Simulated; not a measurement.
# What HF and r²SCAN cost for CH3NSiZn

CH3NSiZn has 7 atoms, and is taken here as neutral and with spin multiplicity 1. A run at the r²SCAN-D4/def2-SVP level (92 basis functions) needed 1.9 s, on 2 threads of an Arm Neoverse V1. Every run below took under ten seconds.

Neighbour distances include: Zn–Si 2.48 Å, Zn–N 2.05 Å, Zn–C 2.46 Å, Si–C 1.96 Å. Single points, computed with an electronic-structure code. Hardware for each run: 2 threads of an Arm Neoverse V1.

| Method | Basis | Energy (hartree) | Wall time | Notes |
| --- | --- | --- | --- | --- |
| r²SCAN-D4 | def2-SVP (92 functions) | −2162.95126 | 1.9 s | no search from other starts |
| HF | STO-3G (40 functions) | −2135.70670 | 1.1 s |  |

No ratio is drawn from the two times, since the runs differ in settings.

The r²SCAN-D4/def2-SVP run was launched with `dft run input.yaml --threads 2 --pin off --max-ram 4350MiB --events-out events.jsonl --progress --plain --runs-dir runs`.

Times are wall-clock times, each measured once on a host shared with other jobs, which makes it rough. The times of the program are those of a development build of December 2026. Unless noted, its times include a search for a lower state from other starts. The results hold for the settings shown, and need not be converged.
